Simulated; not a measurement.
# How long does r²SCAN take for BSiH7O4?

BSiH7O4 has 13 atoms, and is taken here as neutral and with spin multiplicity 1. A run at the r²SCAN-D4/def2-SVP level (123 basis functions) needed 3.0 s, on 2 threads of an Arm Neoverse V2.

Neighbour distances: Si–O 1.62 to 1.63 Å, B–O 1.31 Å, O–H 0.95 Å, B–H 1.18 Å. No bond of normal length joins BSiH5O4, H and H, which come within 0.78 Å. Single points, run with an electronic-structure code. Each run used 2 threads of an Arm Neoverse V2.
- r²SCAN-D4 (def2-SVP, 123 functions; no search from other starts): 3.0 s; energy −619.09279 hartree, HOMO–LUMO gap 5.82 eV
- HF (STO-3G, 41 functions): 0.20 s; energy −609.49917 hartree

No ratio is drawn from the two times, since the runs differ in settings.

The r²SCAN-D4/def2-SVP run was launched with `dft run input.yaml --threads 2 --pin off --max-ram 5220MiB --events-out events.jsonl --progress --plain --runs-dir runs`.

Each time is the wall time of a single run on a host shared with other jobs, which makes it rough. The times of the program are those of a development build of December 2026. Unless noted, its times include a search for a lower state from other starts. The results hold for the settings shown, and need not be converged.
